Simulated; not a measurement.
# C5H9FO: results and run times by method

C5H9FO (SMILES OC1CCC(F)C1) has 16 atoms, and is taken here as neutral and with spin multiplicity 1. A run at the CCSD(T)/def2-SVP level (143 basis functions) took 90 s, on 2 threads of an Intel Xeon at 2.5 GHz (Skylake/Cascade Lake). Every run below took under five minutes.

Neighbour distances include: C–F 1.41 Å, C–O 1.41 Å, C–C 1.52 to 1.55 Å, O–H 0.97 Å. Single points, computed with an electronic-structure code. Each run used 2 threads of an Intel Xeon at 2.5 GHz (Skylake/Cascade Lake).
- MP2 (def2-TZVPP, 343 functions; 7 frozen orbitals): 36 s; energy −370.36164 hartree, correlation energy −1.33727 hartree
- CCSD(T) (def2-SVP, 143 functions; 7 frozen orbitals): 90 s; energy −369.75589 hartree, correlation energy −1.16032 hartree

No cost ratio is given, since the runs differ in settings.

Another geometry was used too. Neighbour distances include: C–F 1.39 Å, C–O 1.41 Å, C–C 1.53 to 1.55 Å, O–H 0.96 Å. Single point, run with an electronic-structure code. Settings: def2-SVP (143 functions); no search from other starts. r²SCAN-D4 took 5.4 s on 2 threads of an Intel Xeon at 2.5 GHz (Skylake/Cascade Lake). Result: energy −370.53322 hartree, HOMO–LUMO gap 7.73 eV.

The CCSD(T)/def2-SVP run was launched with `dft run input.yaml --threads 2 --pin off --max-ram 5220MiB --events-out events.jsonl --progress --plain --runs-dir runs`.

Times are wall-clock times, each measured once on a shared host, where other jobs can slow it. The program was a development build of December 2026, and later builds may differ in speed. Unless noted, its times include a search for a lower state from other starts. Results belong to these settings; their convergence is not shown here.
